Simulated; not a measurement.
# The cost of calculations on HgGa2Te4

The system is a crystal of composition HgGa2Te4. A relaxation of cell and atoms at the r²SCAN+rVV10 level (7 atoms, 6×6×6 k mesh) took 1.9 min, on 4 threads of an Arm Neoverse V1. Every run below took under five minutes.

Starting cell: 7 atoms, space group I4/mmm, edges of 8.086 Å, angles of 140.1°, 140.1° and 57.7°, 30.83 Å³ per atom. Relaxation of cell and atoms, computed with an electronic-structure code. Settings: plane waves to 500 eV with PAW; a 6×6×6 k mesh; no spin polarisation. r²SCAN+rVV10 took 1.9 min on 4 threads of an Arm Neoverse V1. Result: relaxed volume 31.64 Å³/atom, no gap.

Starting cell: 7 atoms, space group I4/mmm, edges of 9.415 Å, angles of 148.3°, 148.3° and 45.4°, 32.76 Å³ per atom. Relaxation of cell and atoms, run with an electronic-structure code. Settings: plane waves to 420 eV with PAW; a 6×6×6 k mesh; no spin polarisation. PBEsol took 2.0 min on 4 threads of an Arm Neoverse V1. Result: relaxed volume 30.83 Å³/atom, no gap.

The r²SCAN+rVV10 run was launched with `dft run input.yaml --threads 4 --pin off --max-ram 4608MiB --backend cpu --events-out ev --progress --plain --runs-dir out`.

Each time is the wall time of a single run on a shared host, where other jobs can slow it. The program was a development build of December 2026, and later builds may differ in speed. Results belong to these settings; their convergence is not shown here.
